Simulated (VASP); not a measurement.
# Timings for RbPbSi: PBE and r²SCAN

The system is a crystal of composition RbPbSi. A run at the r²SCAN level (3 atoms, 16×8×6 k mesh) needed 18 min in VASP, with 1 MPI rank on an Intel Xeon.

Cell: 3 atoms, space group Pmmm, edges of 2.915, 6.863 and 7.597 Å, angles of 90°, 50.66 Å³ per atom. Single points with forces and stress, computed with VASP 6.6.1. Settings: a 16×8×6 k mesh; no spin polarisation. Each run used 1 MPI rank on an Intel Xeon.

| Method | Basis | Gap (eV) | Pressure (GPa) | Wall time |
| --- | --- | --- | --- | --- |
| PBE | PAW (Pb_d, Rb_sv, Si), 500 eV | none | 0.0 | 6.1 min |
| r²SCAN | PAW (Pb_d, Rb_sv, Si), 550 eV | none | −0.4 | 18 min |

No ratio is drawn from the two times, since the runs differ in settings. The time of r²SCAN includes a first step with PBE, which took 5.8 min.

Each step of the r²SCAN run was launched with `mpirun -np 1 vasp_std > vasp.out`.

Each time is the wall time of a single run on a shared host, where other jobs can slow it. The results hold for the settings shown, and need not be converged.
